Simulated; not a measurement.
# Timings for CHBeN: r²SCAN, CCSD(T) and more

CHBeN (SMILES [BeH][N+]#[C-]) has 4 atoms, and is taken here as neutral and with spin multiplicity 1. A run at the CCSD(T)/def2-TZVPP level (95 basis functions) needed 7.2 s, on 1 thread of an Intel Xeon at 2.5 GHz (Skylake/Cascade Lake). Every run below took under ten seconds.

Neighbour distances: C–N 1.20 Å, Be–N 1.54 Å, Be–H 1.32 Å. Single points, run with an electronic-structure code. Each run used 1 thread of an Intel Xeon at 2.5 GHz (Skylake/Cascade Lake).
- PBE0 (def2-TZVPD, 105 functions; also forces): 4.5 s; energy −108.08136 hartree, HOMO–LUMO gap 7.66 eV, dipole 2.14 D
- CCSD(T) (def2-TZVPP, 95 functions; 2 frozen orbitals): 7.2 s; energy −108.01275 hartree, correlation energy −0.42702 hartree

No ratio is drawn from the two times, since the runs differ in settings.

Another geometry was used too. Neighbour distances: C–N 1.17 Å, Be–N 1.53 Å, Be–H 1.26 Å. Single point, computed with an electronic-structure code. Settings: def2-SVP (42 functions); no search from other starts. r²SCAN-D4 took 1.9 s on 1 thread of an Intel Xeon at 2.5 GHz (Skylake/Cascade Lake). Result: energy −108.02837 hartree.

The CCSD(T)/def2-TZVPP run was launched with `dft run input.yaml --threads 1 --pin off --max-ram 2610MiB --events-out events.jsonl --progress --plain --runs-dir runs`.

Each time is the wall time of a single run on a shared host, where other jobs can slow it. The times of the program are those of a development build of December 2026. Unless noted, its times include a search for a lower state from other starts. The results hold for the settings shown, and need not be converged.
